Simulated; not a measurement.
The cost of calculations on CH4FGaO2

CH4FGaO2 has 9 atoms, and is taken here as neutral and with spin multiplicity 1. A run at the CCSD(T)/def2-TZVPP level (228 basis functions) needed 1.9 min, on 4 threads of an Intel Xeon Platinum 8259CL (Cascade Lake). Every run below took under five minutes.

Neighbour distances include: Ga–F 1.77 Å, Ga–O 1.85 to 2.12 Å, Ga–C 2.47 Å, C–O 1.36 to 1.48 Å. Single points, run with an electronic-structure code. Each one ran with 4 threads of an Intel Xeon Platinum 8259CL (Cascade Lake).

Method     Basis                       Energy (hartree)  Correlation energy (hartree)  HOMO–LUMO gap (eV)  Dipole (D)  Wall time  Notes
LDA        def2-TZVPP (228 functions)  −2210.75146       –                             5.19                –           1.2 s
BLYP-D4    def2-TZVPP (228 functions)  −2215.88472       –                             5.26                –           1.9 s
B97M-V     def2-TZVPP (228 functions)  −2215.40209       –                             5.91                –           7.0 s
r²SCAN-D4  def2-TZVPP (228 functions)  −2215.71001       –                             6.06                2.51        3.8 s      also forces
BHLYP-D4   def2-TZVPP (228 functions)  −2215.69977       –                             10.07               –           2.9 s
HSE06-D4   def2-TZVPP (228 functions)  −2215.28798       –                             6.99                –           3.4 s
PBE0-D4    def2-TZVPP (228 functions)  −2215.30173       –                             7.77                –           2.7 s
PBE-QIDH   def2-TZVPP (228 functions)  −2214.92768       –                             –                   –           4.9 s      13 frozen orbitals
MP2        def2-QZVPP (437 functions)  −2214.30993       −1.44705                      –                   –           20 s       13 frozen orbitals
RPA@PBE    def2-TZVPP (228 functions)  −2214.44694       −1.72350                      –                   –           4.2 s      13 frozen orbitals
CCSD(T)    def2-TZVPP (228 functions)  −2213.98407       −1.17537                      –                   –           1.9 min    13 frozen orbitals

With matching settings and hardware, PBE-QIDH/def2-TZVPP took about 4.1 times as long as LDA/def2-TZVPP, RPA@PBE/def2-TZVPP about 3.5 times and CCSD(T)/def2-TZVPP about 94 times. No ratio to LDA/def2-TZVPP is drawn for r²SCAN-D4/def2-TZVPP or MP2/def2-QZVPP, since the runs differ in settings.

The CCSD(T)/def2-TZVPP run was launched with:
    dft run in.yaml --threads 4 --pin off --events-out ev --progress --plain --max-ram 10444MiB

Each time is the wall time of a single run on a host shared with other jobs, which makes it rough. The times of the program are those of a development build of December 2026. Unless noted, its times include a search for a lower state from other starts. The results hold for the settings shown, and need not be converged.
